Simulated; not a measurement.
AlSiNH4Br: results and run times by method

AlSiNH4Br has 8 atoms, and is taken here as neutral and with spin multiplicity 2. A run at the r²SCAN-D4/def2-SVP level (102 basis functions) finished in 3.9 s, on 2 threads of an Arm Neoverse V1. Every run below took under ten seconds.

Neighbour distances include: Al–Br 2.26 Å, Al–Si 2.63 Å, Si–N 1.70 Å, Al–N 1.87 Å. Single points, computed with an electronic-structure code. Settings: unrestricted. Each one ran with 2 threads of an Arm Neoverse V1.

Method     Basis                     Energy (hartree)  Wall time  Notes
r²SCAN-D4  def2-SVP (102 functions)  −3162.67186       3.9 s      no search from other starts
HF         STO-3G (45 functions)     −3125.37476       0.54 s

No ratio is drawn from the two times, since the runs differ in settings.

The r²SCAN-D4/def2-SVP run was launched with:
    dft run input.yaml --threads 2 --pin off --max-ram 4350MiB --events-out events.jsonl --progress --plain --runs-dir runs

Times are wall-clock times, each measured once on a shared host, where other jobs can slow it. The program was a development build of December 2026, and later builds may differ in speed. Unless noted, its times include a search for a lower state from other starts. The results hold for the settings shown, and need not be converged.
